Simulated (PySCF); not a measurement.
# How long does PBE0 take for C5H8FP?

C5H8FP (SMILES C=CCP=C(C)F) has 15 atoms, and is taken here as neutral and with spin multiplicity 1. An NMR calculation at the PBE0/pcSseg-1 level (166 basis functions) needed 19 s in PySCF, on 1 thread of an Arm Neoverse V2. Every run below took under a minute.

Neighbour distances: C–P 1.69 to 1.88 Å, C–F 1.34 Å, C–C 1.33 to 1.49 Å, C–H 1.09 to 1.10 Å. NMR calculations, run with PySCF 2.14.0 (with in-house routines). Settings: pcSseg-1 (166 functions); density fitting. Each one ran with 1 thread of an Arm Neoverse V2.
- KT2: 24 s; mean C shielding 79.8 ppm, mean H shielding 27.64 ppm, HOMO–LUMO gap 3.63 eV
- PBE0 (continuum solvent, tetrahydrofuran): 19 s; mean C shielding 73.5 ppm, mean H shielding 27.54 ppm, HOMO–LUMO gap 5.49 eV

No cost ratio is given, since the runs differ in settings.

Times are wall-clock times, each measured once on a shared host, where other jobs can slow it. The results hold for the settings shown, and need not be converged.
